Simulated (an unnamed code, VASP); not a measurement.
CeRe: results and run times by method

The system is a crystal of composition CeRe. A run at the r²SCAN level (2 atoms, 10×10×10 k mesh) finished in 13 s in the unnamed code, on 2 threads of an Arm Neoverse V1.

Cell: 2 atoms, space group Pm-3m, edges of 3.455 Å, angles of 90°, 20.62 Å³ per atom. Single point with forces and stress, run with the unnamed code. Settings: plane waves to 500 eV with PAW; a 10×10×10 k mesh; no spin polarisation. r²SCAN took 13 s on 2 threads of an Arm Neoverse V1. Result: no gap, pressure 0.0 GPa.

Another cell: 2 atoms, space group Pm-3m, edges of 3.441 Å, angles of 90°, 20.36 Å³ per atom. Single point with populations, run with VASP 6.6.1. Settings: plane waves to 600 eV with PAW (Ce, Re); an 8×8×8 k mesh; spin-polarised; PBEsol. Result: no gap, pressure −2.6 GPa.

The r²SCAN run was launched with:
    dft run input.yaml --threads 2 --pin off --max-ram 2662MiB --backend cpu --events-out ev --progress --plain --runs-dir out

Each time is the wall time of a single run on a host shared with other jobs, which makes it rough. The unnamed code was a development build of December 2026, and later builds may differ in speed. Some runs may not have reached the lowest state. Results belong to these settings; their convergence is not shown here.
